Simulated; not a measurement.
# What PBE and HSE06 cost for Ge48H18

The system is a slab of composition Ge48H18. A run at the HSE06-D3(BJ) level (66 atoms, 1×1×1 k mesh) needed 16 s, on one NVIDIA H100 GPU and 4 threads of an AMD EPYC 7R13 (Zen 3). Every run below took under a minute.

Cell: 66 atoms, edges of 11.316, 11.316 and 23.742 Å, angles of 90°. Single points, run with an electronic-structure code. Settings: a 1×1×1 k mesh; no spin polarisation. Each one ran with one NVIDIA H100 GPU and 4 threads of an AMD EPYC 7R13 (Zen 3).

| Method | Basis | Gap (eV) | Largest force (eV/Å) | Wall time | Notes |
| --- | --- | --- | --- | --- | --- |
| PBE | PAW, 420 eV | 0.55 | 0.276 | 2.7 s | also forces |
| PBEsol | PAW, 420 eV | 0.53 | 0.312 | 3.6 s | also forces |
| r²SCAN | PAW, 500 eV | 0.73 | 0.342 | 6.3 s | also forces |
| HSE06-D3(BJ) | PAW, 420 eV | 1.08 | – | 16 s |  |

No ratio to PBE is drawn for r²SCAN or HSE06-D3(BJ), since the runs differ in settings. The gap is 0.53 eV wider with HSE06-D3(BJ) than with PBE.

Times are wall-clock times, each measured once on a shared host, where other jobs can slow it. Other jobs may have used the GPU too. The program was a development build of December 2026, and later builds may differ in speed. Gaps lie between the cell's highest filled and lowest empty level on the k mesh. The results hold for the settings shown, and need not be converged.
